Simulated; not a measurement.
# Timings for CH7B2FSi: PBE, CCSD(T) and more

CH7B2FSi (SMILES B[SiH](C)BF) has 12 atoms, and is taken here as neutral and with spin multiplicity 1. A run at the CCSD(T)/def2-TZVPP level (264 basis functions) needed 3.6 min, on 4 threads of an Arm Neoverse V1.

Neighbour distances include: Si–C 1.88 Å, B–Si 2.00 to 2.04 Å, B–F 1.32 Å, Si–H 1.50 Å. Single points, run with an electronic-structure code. Hardware for each run: 4 threads of an Arm Neoverse V1.

| Method | Basis | Energy (hartree) | Correlation energy (hartree) | HOMO–LUMO gap (eV) | Dipole (D) | Wall time | Notes |
| --- | --- | --- | --- | --- | --- | --- | --- |
| PBE-D4 | def2-TZVPP (264 functions) | −481.04759 | – | 2.85 | 0.70 | 3.0 s | also forces |
| r²SCAN-D4 | def2-TZVPP (264 functions) | −481.30896 | – | 3.34 | 0.72 | 6.0 s | also forces |
| B3LYP-D4 | def2-TZVPP (264 functions) | −481.49242 | – | 4.58 | 0.73 | 5.5 s | also forces |
| PBE0-D4 | def2-TZVPP (264 functions) | −481.10069 | – | 4.95 | – | 3.4 s |  |
| ωB97X-V | def2-TZVPP (264 functions) | −481.33897 | – | 9.41 | – | 9.0 s |  |
| B2PLYP | def2-TZVPP (264 functions) | −481.16920 | – | – | – | 7.0 s | 9 frozen orbitals |
| MP2 | def2-QZVPP (508 functions) | −480.59993 | −0.80125 | – | – | 35 s | 9 frozen orbitals |
| CCSD(T) | def2-TZVPP (264 functions) | −480.61097 | −0.82986 | – | – | 3.6 min | 9 frozen orbitals |

At the same numerical settings on the same kind of machine, r²SCAN-D4/def2-TZVPP took about 2.0 times as long as PBE-D4/def2-TZVPP, and B3LYP-D4/def2-TZVPP about 1.9 times. No ratio to PBE-D4/def2-TZVPP is drawn for the other higher levels, since the runs differ in settings.

The CCSD(T)/def2-TZVPP run was launched with `dft run in.yaml --threads 4 --pin off --events-out ev --progress --plain --max-ram 10444MiB`.

Each time is the wall time of a single run on a shared host, where other jobs can slow it. The times of the program are those of a development build of December 2026. Unless noted, its times include a search for a lower state from other starts. Results belong to these settings; their convergence is not shown here.
